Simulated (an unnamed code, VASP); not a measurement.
# KTlCl3: PBEsol and r²SCAN

The system is a crystal of composition KTlCl3. A relaxation of cell and atoms at the r²SCAN+rVV10 level (10 atoms, 4×4×4 k mesh) took 91 s in the unnamed code, on 4 threads of an Arm Neoverse V1.

Starting cell: 10 atoms, space group R3c, edges of 7.710 Å, angles of 57.9°, 30.88 Å³ per atom. Relaxation of cell and atoms, computed with the unnamed code. Settings: plane waves to 500 eV with PAW; a 4×4×4 k mesh; no spin polarisation. r²SCAN+rVV10 took 91 s on 4 threads of an Arm Neoverse V1. Result: relaxed volume 30.82 Å³/atom, no gap.

The cell is the same as at the start above. Single point with forces and stress, run with VASP 6.6.1. Settings: plane waves to 500 eV with PAW (Cl, K_sv, Tl_d); a 4×4×4 k mesh; no spin polarisation; PBEsol. Result: no gap, pressure 0.0 GPa.

The r²SCAN+rVV10 run was launched with `dft run input.yaml --threads 4 --pin off --max-ram 4608MiB --backend cpu --events-out ev --progress --plain --runs-dir out`.

Times are wall-clock times, each measured once on a shared host, where other jobs can slow it. The times of the unnamed code are those of a development build of December 2026. Results belong to these settings; their convergence is not shown here.
